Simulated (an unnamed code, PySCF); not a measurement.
# What r²SCAN and CCSD(T) cost for C4H4N2S

C4H4N2S (SMILES C=Cc1cnsn1) has 11 atoms, and is taken here as neutral and with spin multiplicity 1. A run at the CCSD(T)/def2-SVP level (122 basis functions) took 19 s in the unnamed code, on 2 threads of an Intel Xeon at 2.7 GHz.

Neighbour distances: N–S 1.66 to 1.67 Å, C–N 1.33 to 1.34 Å, C–C 1.35 to 1.47 Å, C–H 1.10 Å. Single points, run with the unnamed code. Hardware for each run: 2 threads of an Intel Xeon at 2.7 GHz.

| Method | Basis | Energy (hartree) | Correlation energy (hartree) | Wall time | Notes |
| --- | --- | --- | --- | --- | --- |
| MP2 | def2-TZVPP (284 functions) | −661.49615 | −1.21151 | 13 s | 11 frozen orbitals |
| CCSD(T) | def2-SVP (122 functions) | −660.90142 | −1.06555 | 19 s | 11 frozen orbitals |

No ratio is drawn from the two times, since the runs differ in settings.

Another geometry was used too. Neighbour distances: N–S 1.61 to 1.63 Å, C–N 1.31 to 1.32 Å, C–C 1.33 to 1.45 Å, C–H 1.07 to 1.08 Å. TDDFT calculation with polarisability, computed with PySCF 2.14.0 (with in-house routines). Settings: def2-SVPD (179 functions); density fitting; PBE0 (6 singlets and 2 triplets). Result: lowest singlet excitation 4.96 eV, HOMO–LUMO gap 5.52 eV.

Another geometry was used too. Neighbour distances: N–S 1.61 to 1.63 Å, C–N 1.31 to 1.33 Å, C–C 1.33 to 1.45 Å, C–H 1.07 to 1.08 Å. Single point, run with the unnamed code. Settings: def2-SVP (122 functions); no search from other starts. r²SCAN-D4 took 2.3 s on 2 threads of an Intel Xeon at 2.7 GHz. Result: energy −661.98795 hartree.

The CCSD(T)/def2-SVP run was launched with `dft run input.yaml --threads 2 --pin off --max-ram 4350MiB --events-out events.jsonl --progress --plain --runs-dir runs`.

Times are wall-clock times, each measured once on a host shared with other jobs, which makes it rough. The times of the unnamed code are those of a development build of December 2026. Unless noted, its times include a search for a lower state from other starts. Results belong to these settings; their convergence is not shown here.
